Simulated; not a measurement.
# WCl at 2 levels of theory: results, times and hardware

The system is a crystal of composition WCl. A run at the r²SCAN level (4 atoms, 12×12×12 k mesh) took 54 s, on 1 thread of an Arm Neoverse V2. Every run below took under five minutes.

Cell: 4 atoms, space group R-3m, edges of 9.763 Å, angles of 19.3°, 22.25 Å³ per atom. Single points with forces and stress, run with an electronic-structure code. Settings: a 12×12×12 k mesh; no spin polarisation. Each one ran with 1 thread of an Arm Neoverse V2.
- PBE (plane waves to 420 eV with PAW; also bands on a path, DOS, Bader charges and populations): 98 s; no gap, pressure 0.0 GPa, largest force 0.001 eV/Å
- r²SCAN (plane waves to 500 eV with PAW): 54 s; no gap, pressure −2.0 GPa, largest force 0.446 eV/Å

No ratio is drawn from the two times, since the runs differ in settings.

The r²SCAN run was launched with `dft run input.yaml --threads 1 --pin off --max-ram 2560MiB --backend cpu --events-out ev --progress --plain --runs-dir out`.

Each time is the wall time of a single run on a host shared with other jobs, which makes it rough. The times of the program are those of a development build of December 2026. Results belong to these settings; their convergence is not shown here.
